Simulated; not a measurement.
# How long does CCSD(T) take for C2H6GaNS?

C2H6GaNS has 11 atoms, and is taken here as neutral and with spin multiplicity 1. A run at the CCSD(T)/def2-SVP level (122 basis functions) needed 78 s, on 2 threads of an AMD EPYC (Zen 3). Every run below took under five minutes.

Neighbour distances include: Ga–C 2.12 Å, N–S 1.74 Å, C–N 1.45 to 1.46 Å, S–H 1.36 Å. Single points, computed with an electronic-structure code. Each run used 2 threads of an AMD EPYC (Zen 3).
- MP2 (def2-TZVPP, 267 functions; 17 frozen orbitals): 34 s; energy −2455.40268 hartree, correlation energy −0.94239 hartree
- CCSD(T) (def2-SVP, 122 functions; 17 frozen orbitals): 78 s; energy −2454.77813 hartree, correlation energy −0.85415 hartree

No ratio is drawn from the two times, since the runs differ in settings.

Another geometry was used too. Neighbour distances include: Ga–C 2.20 Å, N–S 1.71 Å, C–N 1.45 to 1.47 Å, S–H 1.35 Å. Single point, computed with an electronic-structure code. Settings: def2-SVP (122 functions); no search from other starts. r²SCAN-D4 took 8.5 s on 2 threads of an AMD EPYC (Zen 3). Result: energy −2456.97708 hartree.

The CCSD(T)/def2-SVP run was launched with `dft run input.yaml --threads 2 --pin off --max-ram 4350MiB --events-out events.jsonl --progress --plain --runs-dir runs`.

Times are wall-clock times, each measured once on a shared host, where other jobs can slow it. The times of the program are those of a development build of December 2026. Unless noted, its times include a search for a lower state from other starts. The results hold for the settings shown, and need not be converged.
